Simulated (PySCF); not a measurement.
# C5H16N2Si2 at 2 levels of theory: results, times and hardware

C5H16N2Si2 (SMILES CN(C)[SiH]1CCC[SiH]1N) has 25 atoms, and is taken here as neutral and with spin multiplicity 1. An NMR calculation at the PBE0/pcSseg-1 level (247 basis functions) finished in 1.8 min in PySCF, on 1 thread of an Arm Neoverse N1. Every run below took under five minutes.

Neighbour distances include: Si–Si 2.34 Å, Si–N 1.74 to 1.75 Å, Si–C 1.90 Å, C–N 1.44 Å. NMR calculations, run with PySCF 2.14.0 (with in-house routines). Settings: pcSseg-1 (247 functions); density fitting. Each run used 1 thread of an Arm Neoverse N1.
- KT3: 2.3 min; mean C shielding 151.8 ppm, mean H shielding 29.29 ppm, HOMO–LUMO gap 4.48 eV
- PBE0 (continuum solvent, tetrahydrofuran): 1.8 min; mean C shielding 155.6 ppm, mean H shielding 29.23 ppm, HOMO–LUMO gap 6.52 eV

No cost ratio is given, since the runs differ in settings.

Times are wall-clock times, each measured once on a shared host, where other jobs can slow it. The results hold for the settings shown, and need not be converged.
